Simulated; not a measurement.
# SbN at 2 levels of theory: results, times and hardware

The system is a crystal of composition SbN. A run at the r²SCAN level (4 atoms, 10×10×10 k mesh) finished in 65 s, on 1 thread of an Intel Xeon Platinum 8375C (Ice Lake). Every run below took under five minutes.

Cell: 4 atoms, space group Imm2, edges of 8.114 Å, angles of 156.5°, 38.5° and 149.9°, 26.62 Å³ per atom. Single points, computed with an electronic-structure code. Settings: a 10×10×10 k mesh; no spin polarisation. Each one ran with 1 thread of an Intel Xeon Platinum 8375C (Ice Lake).

| Method | Basis | Gap (eV) | Pressure (GPa) | Largest force (eV/Å) | Wall time | Notes |
| --- | --- | --- | --- | --- | --- | --- |
| PBE | PAW, 420 eV | 1.59 | – | – | 31 s | started from an earlier run; also analysis of states |
| r²SCAN | PAW, 500 eV | 1.88 | −2.3 | 0.482 | 65 s | also forces and stress |

No ratio is drawn from the two times, since the runs differ in settings.

The r²SCAN run was launched with `dft run input.yaml --threads 1 --pin off --max-ram 2560MiB --backend cpu --events-out ev --progress --plain --runs-dir out`.

Each time is the wall time of a single run on a shared host, where other jobs can slow it. The program was a development build of December 2026, and later builds may differ in speed. Gaps are read on the k mesh, which can miss the band edges. The results hold for the settings shown, and need not be converged.
